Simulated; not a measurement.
# How long does B3LYP take for HfO2?

The system is a periodic cell of composition HfO2. A run at the B3LYP level (24 atoms, 1×1×1 shifted k mesh) took 26 s, on 8 threads of an Intel Xeon Platinum 8259CL (Cascade Lake).

Cell: 24 atoms, space group Pca2_1, edges of 7.192, 7.352 and 7.330 Å, angles of 58.7°, 60.8° and 60.5°, 11.41 Å³ per atom. Single points with forces, run with an electronic-structure code. Settings: a 1×1×1 shifted k mesh; no spin polarisation.
- PBE (plane waves to 420 eV with PAW (an earlier set)): 3.4 s on 8 threads of an Intel Xeon Platinum 8259CL (Cascade Lake); gap 4.51 eV, largest force 0.469 eV/Å
- r²SCAN (plane waves to 500 eV with PAW (an earlier set); also stress): 3.1 s on 8 threads of an Intel Xeon Platinum 8259CL (Cascade Lake); gap 5.02 eV, pressure −5.1 GPa, largest force 0.398 eV/Å
- B3LYP (plane waves to 420 eV with PAW (an earlier set)): 26 s on 8 threads of an Intel Xeon Platinum 8259CL (Cascade Lake); gap 6.52 eV, largest force 0.350 eV/Å
- HSE06 (plane waves to 420 eV with PAW (an earlier set); also stress): 25 s on 8 threads of an Intel Xeon Platinum 8259CL (Cascade Lake); gap 6.21 eV, pressure −5.2 GPa, largest force 0.324 eV/Å
- PBE0 (plane waves to 420 eV with PAW (an earlier set)): 22 s on 8 threads of an Intel Xeon Platinum 8259CL (Cascade Lake); gap 6.99 eV, largest force 0.326 eV/Å
- PBE0 (plane waves to 420 eV with PAW (an earlier set)): 26 s on one NVIDIA H100 GPU and 2 threads of an AMD EPYC 7R13 (Zen 3); gap 6.99 eV, largest force 0.326 eV/Å

No ratio to PBE is drawn for the higher levels, since the runs differ in hardware or settings. From PBE to B3LYP the gap goes from 4.51 to 6.52 eV.

The B3LYP run was launched with `dft run input.yaml --threads 8 --pin off --max-ram 18841MiB --backend cpu --events-out ev --progress --plain --runs-dir out`.

Times are wall-clock times, each measured once on a host shared with other jobs, which makes it rough. Other jobs may have used the GPU too. The program was a development build of December 2026, and later builds may differ in speed. Gaps are read on the k mesh, which can miss the band edges. The 1×1×1 mesh is coarse, and a denser one would cost more. Results belong to these settings; their convergence is not shown here.
